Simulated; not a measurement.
# CH2BGaN: results and run times by method

CH2BGaN has 6 atoms, and is taken here with a charge of +1 and with spin multiplicity 1. A run at the CCSD(T)/def2-TZVP level (153 basis functions) needed 17 s, on 1 thread of an Intel Xeon 6975P-C (Granite Rapids).

Neighbour distances: Ga–N 2.30 Å, C–N 1.16 Å, B–C 1.56 Å, B–H 1.20 Å. Single points, computed with an electronic-structure code. Each run used 1 thread of an Intel Xeon 6975P-C (Granite Rapids).

| Method | Basis | Energy (hartree) | Correlation energy (hartree) | HOMO–LUMO gap (eV) | Wall time | Notes |
| --- | --- | --- | --- | --- | --- | --- |
| PBE0 | def2-TZVPD (183 functions) | −2043.13535 | – | 5.94 | 4.2 s | also forces |
| CCSD(T) | def2-TZVP (153 functions) | −2041.89084 | −0.64624 | – | 17 s | 12 frozen orbitals |

No ratio is drawn from the two times, since the runs differ in settings.

Another geometry was used too. Neighbour distances: Ga–N 2.33 Å, C–N 1.15 Å, B–C 1.52 Å, B–H 1.16 Å. Single point, computed with an electronic-structure code. Settings: def2-SVP (84 functions); no search from other starts. r²SCAN-D4 took 1.1 s on 1 thread of an Intel Xeon 6975P-C (Granite Rapids). Result: energy −2043.06807 hartree, HOMO–LUMO gap 4.52 eV.

The CCSD(T)/def2-TZVP run was launched with `dft run input.yaml --threads 1 --pin off --max-ram 2610MiB --events-out events.jsonl --progress --plain --runs-dir runs`.

Times are wall-clock times, each measured once on a host shared with other jobs, which makes it rough. The times of the program are those of a development build of December 2026. Unless noted, its times include a search for a lower state from other starts. The results hold for the settings shown, and need not be converged.
